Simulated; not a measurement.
# What PBE and HSE06 cost for Pt3Te4

The system is a crystal of composition Pt3Te4. A run at the HSE06 level (7 atoms, 6×6×6 k mesh) needed 11 min, on one NVIDIA H100 GPU and 2 threads of an AMD EPYC 7R13 (Zen 3).

Cell: 7 atoms, space group R-3m, edges of 12.019 Å, angles of 19.1°, 23.21 Å³ per atom. Single points with forces and stress, run with an electronic-structure code. Settings: a 6×6×6 k mesh; no spin polarisation.

| Method | Basis | Gap (eV) | Pressure (GPa) | Largest force (eV/Å) | Wall time | Hardware | Notes |
| --- | --- | --- | --- | --- | --- | --- | --- |
| PBE | PAW, 420 eV | none | 3.8 | 0.487 | 17 s | 1 thread, Intel Xeon Platinum 8259CL (Cascade Lake) |  |
| r²SCAN | PAW, 500 eV | none | 1.7 | 0.767 | 16 s | 2 threads, Intel Xeon Platinum 8375C (Ice Lake) |  |
| HSE06 | PAW, 420 eV | none | −0.5 | 0.991 | 11 min | 1 × NVIDIA H100 + 2 threads, AMD EPYC 7R13 (Zen 3) | also bands on a path and fields on a grid |
| PBE0 | PAW, 420 eV | none | −0.4 | 1.087 | 8.2 min | 1 × NVIDIA H100 + 2 threads, AMD EPYC 7R13 (Zen 3) |  |

No ratio to PBE is drawn for r²SCAN, HSE06 or PBE0, since the runs differ in hardware and settings.

The starting cell is the same as above. Relaxations of cell and atoms, run with an electronic-structure code. Settings: a 7×7×7 k mesh; no spin polarisation. Hardware for each run: 2 threads of an Intel Xeon Platinum 8488C (Sapphire Rapids).

| Method | Basis | Relaxed volume (Å³/atom) | Gap (eV) | Wall time |
| --- | --- | --- | --- | --- |
| PBE | PAW (an earlier set), 420 eV | 24.67 | none | 65 s |
| r²SCAN | PAW (an earlier set), 500 eV | 24.40 | none | 2.2 min |

No ratio is drawn from the two times, since the runs differ in settings.

The r²SCAN (relaxation) run was launched with `dft run input.yaml --threads 2 --pin off --max-ram 5632MiB --backend cpu --events-out ev --progress --plain --runs-dir out`.

Times are wall-clock times, each measured once on a shared host, where other jobs can slow it. Other jobs may have used the GPU too. The times of the program are those of a development build of December 2026. Results belong to these settings; their convergence is not shown here.
